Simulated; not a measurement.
# SnGeSiH4 at 2 levels of theory: results, times and hardware

SnGeSiH4 (SMILES [SiH]1=[GeH][SnH2]1) has 7 atoms, and is taken here as neutral and with spin multiplicity 1. A run at the r²SCAN-D4/def2-SVP level (96 basis functions) finished in 2.4 s, on 2 threads of an Intel Xeon Platinum 8259CL (Cascade Lake). Every run below took under ten seconds.

Neighbour distances include: Sn–Ge 3.08 Å, Sn–Si 2.78 Å, Ge–Si 2.27 Å, Sn–H 1.82 Å. Single points, computed with an electronic-structure code. Each run used 2 threads of an Intel Xeon Platinum 8259CL (Cascade Lake).

| Method | Basis | Energy (hartree) | HOMO–LUMO gap (eV) | Wall time | Notes |
| --- | --- | --- | --- | --- | --- |
| r²SCAN-D4 | def2-SVP (96 functions) | −2582.79384 | 1.85 | 2.4 s | no search from other starts; core potential |
| HF | STO-3G (58 functions) | −8302.77477 | – | 1.0 s |  |

No ratio is drawn from the two times, since the runs differ in settings.

The r²SCAN-D4/def2-SVP run was launched with `dft run input.yaml --threads 2 --pin off --max-ram 4350MiB --events-out events.jsonl --progress --plain --runs-dir runs`.

Times are wall-clock times, each measured once on a host shared with other jobs, which makes it rough. The program was a development build of December 2026, and later builds may differ in speed. Unless noted, its times include a search for a lower state from other starts. The results hold for the settings shown, and need not be converged.
